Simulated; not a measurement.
# C6H3FHf: results and run times by method

C6H3FHf has 11 atoms, and is taken here with a charge of +1 and with spin multiplicity 2. A run at the B3LYP/def2-SVPD level (202 basis functions) took 74 s, on 4 threads of an Arm Neoverse V1. Every run below took under five minutes.

Neighbour distances: Hf–F 1.89 Å, Hf–C 2.17 Å, C–C 1.22 Å, C–H 1.07 Å. Single point with forces, run with an electronic-structure code. Settings: def2-mTZVP (178 functions); unrestricted; core potential. revPBE0 took 31 s on 4 threads of an Arm Neoverse V1. Result: energy −377.80324 hartree.

Another geometry was used too. Neighbour distances: Hf–F 1.79 Å, Hf–C 2.25 to 2.41 Å, C–C 1.12 to 1.22 Å, C–H 0.91 to 1.11 Å. The geometry need not be a minimum. Single point, run with an electronic-structure code. Settings: def2-SVPD (202 functions); restricted open-shell; core potential. B3LYP took 74 s on 4 threads of an Arm Neoverse V1. Result: energy −377.52263 hartree.

The B3LYP/def2-SVPD run was launched with `dft run in.yaml --threads 4 --pin off --events-out ev --progress --plain --max-ram 11315MiB`.

Times are wall-clock times, each measured once on a shared host, where other jobs can slow it. The times of the program are those of a development build of December 2026. Unless noted, its times include a search for a lower state from other starts. The results hold for the settings shown, and need not be converged.
